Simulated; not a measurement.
# C3H9FSn: results and run times by method

C3H9FSn (SMILES CC[CH2][SnH2][F]) has 14 atoms, and is taken here as neutral and with spin multiplicity 1. A run at the CCSD(T)/def2-SVP level (127 basis functions) took 51 s, on 2 threads of an Intel Xeon at 2.5 GHz (Skylake/Cascade Lake). Every run below took under a minute.

Neighbour distances include: Sn–F 1.96 Å, Sn–C 2.15 Å, C–C 1.52 to 1.53 Å, Sn–H 1.71 to 1.72 Å. Single points, computed with an electronic-structure code. Settings: core potential. Each one ran with 2 threads of an Intel Xeon at 2.5 GHz (Skylake/Cascade Lake).
- MP2 (def2-TZVPP, 300 functions; 8 frozen orbitals): 23 s; energy −432.85494 hartree, correlation energy −1.11856 hartree
- CCSD(T) (def2-SVP, 127 functions; 8 frozen orbitals): 51 s; energy −432.29057 hartree, correlation energy −0.82251 hartree

No ratio is drawn from the two times, since the runs differ in settings.

Another geometry was used too. Neighbour distances include: Sn–F 1.96 Å, Sn–C 2.19 Å, C–C 1.52 Å, Sn–H 1.70 Å. Single point, run with an electronic-structure code. Settings: def2-SVP (127 functions); no search from other starts; core potential. r²SCAN-D4 took 4.8 s on 2 threads of an Intel Xeon at 2.5 GHz (Skylake/Cascade Lake). Result: energy −433.67200 hartree.

The CCSD(T)/def2-SVP run was launched with `dft run input.yaml --threads 2 --pin off --max-ram 4350MiB --events-out events.jsonl --progress --plain --runs-dir runs`.

Times are wall-clock times, each measured once on a shared host, where other jobs can slow it. The times of the program are those of a development build of December 2026. Unless noted, its times include a search for a lower state from other starts. Results belong to these settings; their convergence is not shown here.
